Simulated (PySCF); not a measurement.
# C4H7BF2 at 2 levels of theory: results, times and hardware

C4H7BF2 (SMILES CC(C)=CB(F)F) has 14 atoms, and is taken here as neutral and with spin multiplicity 1. An NMR calculation at the PBE0/pcSseg-1 level (154 basis functions) needed 17 s in PySCF, on 1 thread of an Intel Xeon 6975P-C (Granite Rapids). Every run below took under a minute.

Neighbour distances: B–F 1.33 Å, C–C 1.34 to 1.50 Å, B–C 1.54 Å, C–H 1.08 to 1.09 Å. NMR calculation with field gradients and fields on a grid, run with PySCF 2.14.0 (with in-house routines). Settings: pcSseg-1 (154 functions); density fitting. PBE0 took 17 s on 1 thread of an Intel Xeon 6975P-C (Granite Rapids). Result: mean C shielding 97.4 ppm, mean H shielding 29.11 ppm, HOMO–LUMO gap 6.63 eV.

Another geometry was used too. Neighbour distances: B–F 1.33 Å, C–C 1.36 to 1.50 Å, B–C 1.54 Å, C–H 1.09 to 1.10 Å. NMR calculation, run with PySCF 2.14.0 (with in-house routines). Settings: pcSseg-1 (154 functions); density fitting. revPBE took 18 s on 1 thread of an Arm Neoverse V2. Result: mean C shielding 92.2 ppm, mean H shielding 28.77 ppm, HOMO–LUMO gap 4.52 eV.

Times are wall-clock times, each measured once on a shared host, where other jobs can slow it. Results belong to these settings; their convergence is not shown here.
